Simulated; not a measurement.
# The cost of calculations on TlSe

The system is a crystal of composition TlSe. A run at the HSE06 level (8 atoms, 4×4×4 k mesh) needed 2.6 min, on one NVIDIA H100 GPU and 2 threads of an AMD EPYC 7R13 (Zen 3). Every run below took under five minutes.

Cell: 8 atoms, space group I4/mcm, edges of 6.673 Å, angles of 106.1°, 106.1° and 116.4°, 28.27 Å³ per atom. Single points with forces, stress and bands on a path, run with an electronic-structure code. Settings: no spin polarisation.

| Method | Basis | k mesh | Gap (eV) | Pressure (GPa) | Largest force (eV/Å) | Wall time | Hardware | Notes |
| --- | --- | --- | --- | --- | --- | --- | --- | --- |
| PBE | PAW, 420 eV | 6×6×6 | none | 2.4 | 0.202 | 20 s | 2 threads, AMD EPYC 7R13 (Zen 3) | also fields on a grid |
| r²SCAN | PAW, 500 eV | 6×6×6 | 0.26 | 1.0 | 0.026 | 23 s | 2 threads, AMD EPYC 7R13 (Zen 3) |  |
| HSE06 | PAW, 420 eV | 4×4×4 | 0.89 | 0.7 | 0.228 | 2.6 min | 1 × NVIDIA H100 + 2 threads, AMD EPYC 7R13 (Zen 3) |  |
| PBE0 | PAW, 420 eV | 4×4×4 | 1.52 | 0.6 | 0.256 | 2.5 min | 1 × NVIDIA H100 + 2 threads, AMD EPYC 7R13 (Zen 3) | also fields on a grid |

No ratio to PBE is drawn for r²SCAN, HSE06 or PBE0, since the runs differ in hardware or settings.

Starting cell: 8 atoms, space group I4/mcm, edges of 6.672 Å, angles of 106.1°, 106.1° and 116.4°, 28.27 Å³ per atom. Relaxation of cell and atoms, run with an electronic-structure code. Settings: plane waves to 500 eV with PAW; a 4×4×4 k mesh; no spin polarisation. r²SCAN+rVV10 took 71 s on 2 threads of an AMD EPYC 7R13 (Zen 3). Result: relaxed volume 28.27 Å³/atom, gap 0.51 eV.

The r²SCAN+rVV10 run was launched with `dft run input.yaml --threads 2 --pin off --max-ram 29491MiB --backend cpu --events-out ev --progress --plain --runs-dir out`.

Each time is the wall time of a single run on a shared host, where other jobs can slow it. Other jobs may have used the GPU too. The times of the program are those of a development build of December 2026. Gaps are read on the k mesh, which can miss the band edges. Results belong to these settings; their convergence is not shown here.
